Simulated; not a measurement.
# Timings for Hf31PO64: PBE, HSE06 and more

The system is a supercell of composition Hf31PO64 with a charge of +1 per cell. A run at the HSE06 level (96 atoms, 1×1×1 k mesh) needed 16 s, on one NVIDIA H100 GPU and 4 threads of an AMD EPYC 7R13 (Zen 3), building on an earlier run.

Cell: 96 atoms, edges of 10.323, 10.425 and 10.705 Å, angles of 90°, 99.7° and 90°, 11.83 Å³ per atom. Single points with forces, run with an electronic-structure code. Settings: no spin polarisation. Each run used one NVIDIA H100 GPU and 4 threads of an AMD EPYC 7R13 (Zen 3).

| Method | Basis | k mesh | Gap (eV) | Largest force (eV/Å) | Wall time | Notes |
| --- | --- | --- | --- | --- | --- | --- |
| PBE | PAW (an earlier set), 420 eV | 2×2×2 shifted | 4.10 | 0.028 | 13 s | started from an earlier run; also populations and analysis of states |
| r²SCAN | PAW (an earlier set), 500 eV | 1×1×1 | 4.50 | 0.367 | 5.6 s |  |
| HSE06 | PAW (an earlier set), 420 eV | 1×1×1 | 5.60 | 0.584 | 16 s | started from an earlier run; also populations and analysis of states |

No ratio to PBE is drawn for r²SCAN or HSE06, since the runs differ in settings.

Each time is the wall time of a single run on a host shared with other jobs, which makes it rough. Other jobs may have used the GPU too. The times of the program are those of a development build of December 2026. Gaps lie between the cell's highest filled and lowest empty level on the k mesh. Results belong to these settings; their convergence is not shown here.
